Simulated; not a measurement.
# Timings for In32HO48: PBE, HSE06 and more

The system is a supercell of composition In32HO48 with a charge of +1 per cell. A run at the HSE06 level (81 atoms, 1×1×1 k mesh) needed 10 s, on one NVIDIA H100 GPU and 4 threads of an AMD EPYC 7R13 (Zen 3), building on an earlier run. Every run below took under a minute.

Cell: 81 atoms, edges of 10.289 Å, angles of 90°, 13.45 Å³ per atom. Single points with forces, run with an electronic-structure code. Settings: no spin polarisation. Hardware for each run: one NVIDIA H100 GPU and 4 threads of an AMD EPYC 7R13 (Zen 3).

| Method | Basis | k mesh | Gap (eV) | Largest force (eV/Å) | Wall time | Notes |
| --- | --- | --- | --- | --- | --- | --- |
| PBE | PAW (an earlier set), 420 eV | 2×2×2 shifted | 2.00 | 0.058 | 8.4 s | started from an earlier run; also populations and analysis of states |
| r²SCAN | PAW (an earlier set), 500 eV | 1×1×1 | 1.42 | 0.412 | 2.2 s |  |
| HSE06 | PAW (an earlier set), 420 eV | 1×1×1 | 2.37 | 0.572 | 10 s | started from an earlier run; also populations and analysis of states |

No ratio to PBE is drawn for r²SCAN or HSE06, since the runs differ in settings.

Another structure of this composition, at the start: 81 atoms, edges of 10.161 Å, angles of 90°, 12.95 Å³ per atom. Relaxation of the atoms, computed with an electronic-structure code. Further output: populations and analysis of states. Settings: plane waves to 420 eV with PAW; a 1×1×1 shifted k mesh; no spin polarisation; symmetry off. HSE06 took 43 s on one NVIDIA GB200 GPU and 8 threads of an Arm Neoverse V2. Result: gap 3.61 eV.

The HSE06 (relaxation) run was launched with `dft run in.yaml --threads 8 --pin off --max-ram 118750MiB --runs-dir r --events-out ev --progress --plain --backend cuda --devices 0, --max-vram 170GiB`.

Times are wall-clock times, each measured once on a shared host, where other jobs can slow it. Other jobs may have used the GPU too. The times of the program are those of a development build of December 2026. Gaps lie between the cell's highest filled and lowest empty level on the k mesh. Results belong to these settings; their convergence is not shown here.
